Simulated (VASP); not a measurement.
# NH8F5 at 2 levels of theory: results, times and hardware

The system is a periodic cell of composition NH8F5. A run at the r²SCAN level (28 atoms, 6×6×6 k mesh) finished in 17 min in VASP, with 4 MPI ranks on an AMD EPYC 9R14 (Zen 4).

Cell: 28 atoms, space group I4_1/a, edges of 7.923 Å, angles of 133.8°, 133.8° and 67.4°, 9.10 Å³ per atom. Single points with forces, stress and field gradients, run with VASP 6.6.1. Settings: a 6×6×6 k mesh; no spin polarisation.

| Method | Basis | Gap (eV) | Pressure (GPa) | Largest force (eV/Å) | Wall time | Hardware |
| --- | --- | --- | --- | --- | --- | --- |
| PBE | PAW (F, H, N), 520 eV | 7.54 | 2.8 | 0.469 | 7.2 min | 1 × NVIDIA H100 + 1 MPI rank, AMD EPYC 7R13 (Zen 3) |
| r²SCAN | PAW (F, H, N), 580 eV | 8.30 | 0.0 | 0.013 | 17 min | 4 MPI ranks, AMD EPYC 9R14 (Zen 4) |

No cost ratio is given, since the runs differ in hardware and settings. The time of r²SCAN includes a first step with PBE, which took 3.8 min. A busy host probably lengthened the run of PBE.

Each step of the r²SCAN run was launched with `mpirun -np 4 vasp_std > vasp.out`.

Times are wall-clock times, each measured once on a host shared with other jobs, which makes it rough. Other jobs may have used the GPU too. Gaps are read on the k mesh, which can miss the band edges. The results hold for the settings shown, and need not be converged.
